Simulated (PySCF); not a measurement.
# The cost of calculations on C6H13BO2

C6H13BO2 (SMILES C=C(CC)B(OC)OC) has 22 atoms, and is taken here as neutral and with spin multiplicity 1. An NMR calculation at the B3LYP/pcSseg-1 level (218 basis functions) took 68 s in PySCF, on 1 thread of an Arm Neoverse N1. Every run below took under five minutes.

Neighbour distances include: C–O 1.40 Å, B–O 1.36 Å, C–C 1.34 to 1.53 Å, B–C 1.58 Å. NMR calculations, run with PySCF 2.14.0 (with in-house routines). Settings: pcSseg-1 (218 functions); density fitting. Each run used 1 thread of an Arm Neoverse N1.

| Method | Mean C shielding (ppm) | Mean H shielding (ppm) | HOMO–LUMO gap (eV) | Wall time | Notes |
| --- | --- | --- | --- | --- | --- |
| B3LYP | 103.9 | 28.26 | 6.61 | 68 s |  |
| PBE0 | 109.7 | 28.05 | 7.06 | 80 s | continuum solvent, dimethylsulfoxide; also field gradients |

No ratio is drawn from the two times, since the runs differ in settings.

Each time is the wall time of a single run on a shared host, where other jobs can slow it. The results hold for the settings shown, and need not be converged.
